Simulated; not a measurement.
How long does CCSDT(Q) take for SiSF?

SiSF has 3 atoms, and is taken here with a charge of +1 and with spin multiplicity 1. A run at the CCSDT(Q)/cc-pVDZ level (50 basis functions) needed 49 s, on 1 thread of an AMD EPYC.

Neighbour distances: Si–S 1.95 Å, Si–F 1.59 Å. Single points, run with an electronic-structure code. Each one ran with 1 thread of an AMD EPYC.

Method    Basis                       Energy (hartree)  Correlation energy (hartree)  Wall time  Notes
PBE       cc-pVDZ (50 functions)      −786.79277        –                             21 s       unrestricted
B97M-V    cc-pVDZ (50 functions)      −786.98802        –                             35 s       unrestricted
r²SCAN    cc-pVDZ (50 functions)      −787.10262        –                             29 s       unrestricted; also forces
HF        cc-pVDZ (50 functions)      −785.61040        –                             7.0 s      unrestricted
B3LYP     cc-pVDZ (50 functions)      −787.22843        –                             12 s       unrestricted
r²SCANh   cc-pVDZ (50 functions)      −787.09107        –                             32 s       unrestricted
ωB97M-V   cc-pVDZ (50 functions)      −787.13841        –                             42 s       unrestricted; also forces
B2PLYP    cc-pVDZ (50 functions)      −786.86517        –                             24 s       11 frozen orbitals; unrestricted
MP2       aug-cc-pVDZ (77 functions)  −786.01856        −0.42333                      6.0 s      11 frozen orbitals
RPA@PBE   cc-pVDZ (50 functions)      −786.16689        −0.62015                      30 s       11 frozen orbitals; unrestricted
CCSD(T)   cc-pVDZ (50 functions)      −786.01234        −0.43573                      7.0 s      11 frozen orbitals; also forces
CCSDT(Q)  cc-pVDZ (50 functions)      −786.01581        −0.43919                      49 s       11 frozen orbitals

No ratio to PBE/cc-pVDZ is drawn for the higher levels, because of different settings or searches for a lower state. ⟨S²⟩ of the unrestricted determinant reaches 0.89, against 0.00 for a pure spin state. CCSDT(Q)/cc-pVDZ lies 3.47 millihartree below CCSD(T)/cc-pVDZ.

The CCSDT(Q)/cc-pVDZ run was launched with:
    dft run in.yaml --threads 1 --pin off --events-out ev --progress --plain --max-ram 2393MiB

Times are wall-clock times, each measured once on a host shared with other jobs, which makes it rough. The program was a development build of December 2026, and later builds may differ in speed. Unless noted, its times include a search for a lower state from other starts. Results belong to these settings; their convergence is not shown here.
